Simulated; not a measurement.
CH5BSi2 at 6 levels of theory: results, times and hardware

CH5BSi2 has 9 atoms, and is taken here as neutral and with spin multiplicity 1. A run at the CCSD(T)/def2-TZVPP level (216 basis functions) took 56 s, on 2 threads of an Arm Neoverse V2.

Neighbour distances: Si–C 1.81 Å, B–Si 1.84 Å, B–C 1.34 Å, Si–H 1.48 to 1.49 Å. Single points, run with an electronic-structure code. Settings: def2-TZVPP (216 functions). Hardware for each run: 2 threads of an Arm Neoverse V2.

Method     Energy (hartree)  Correlation energy (hartree)  HOMO–LUMO gap (eV)  Wall time  Notes
PBE-D4     −644.45698        –                             –                   2.3 s
r²SCAN-D4  −644.75210        –                             –                   4.7 s
B3LYP-D4   −644.91347        –                             –                   2.7 s
PBE0-D4    −644.51377        –                             2.85                3.0 s
ωB97M-V    −644.75588        –                             –                   9.5 s
CCSD(T)    −643.79259        −0.57474                      –                   56 s       12 frozen orbitals

On like hardware and at like settings, r²SCAN-D4 took about 2.0 times as long as PBE-D4, ωB97M-V about 4.1 times and CCSD(T) about 24 times.

The CCSD(T) run was launched with:
    dft run in.yaml --threads 2 --pin off --events-out ev --progress --plain --max-ram 4352MiB

Times are wall-clock times, each measured once on a shared host, where other jobs can slow it. The times of the program are those of a development build of December 2026. Unless noted, its times include a search for a lower state from other starts. The results hold for the settings shown, and need not be converged.
